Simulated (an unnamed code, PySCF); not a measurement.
# C6H6F2: results and run times by method

C6H6F2 (SMILES CC(F)=C1C=C(F)C1) has 14 atoms, and is taken here as neutral and with spin multiplicity 1.

Neighbour distances: C–F 1.33 to 1.36 Å, C–C 1.32 to 1.53 Å, C–H 1.07 to 1.09 Å. Single points, run with the unnamed code. Each run used 4 threads of an Arm Neoverse V1.
- r²SCAN-D4 (def2-SVP, 142 functions; no search from other starts): 1.8 s; energy −431.30775 hartree
- HF (STO-3G, 46 functions): 0.18 s; energy −423.90859 hartree

No ratio is drawn from the two times, since the runs differ in settings.

Neighbour distances: C–F 1.33 to 1.36 Å, C–C 1.32 to 1.53 Å, C–H 1.07 to 1.09 Å. NMR calculation with field gradients and fields on a grid, run with PySCF 2.14.0 (with in-house routines). Settings: pcSseg-1 (166 functions); density fitting; PBE0. Result: mean C shielding 85.5 ppm, mean H shielding 28.67 ppm, HOMO–LUMO gap 6.11 eV.

The r²SCAN-D4/def2-SVP run was launched with `dft run input.yaml --threads 4 --pin off --max-ram 7830MiB --events-out events.jsonl --progress --plain --runs-dir runs`.

Each time is the wall time of a single run on a host shared with other jobs, which makes it rough. The times of the unnamed code are those of a development build of December 2026. Unless noted, its times include a search for a lower state from other starts. Results belong to these settings; their convergence is not shown here.
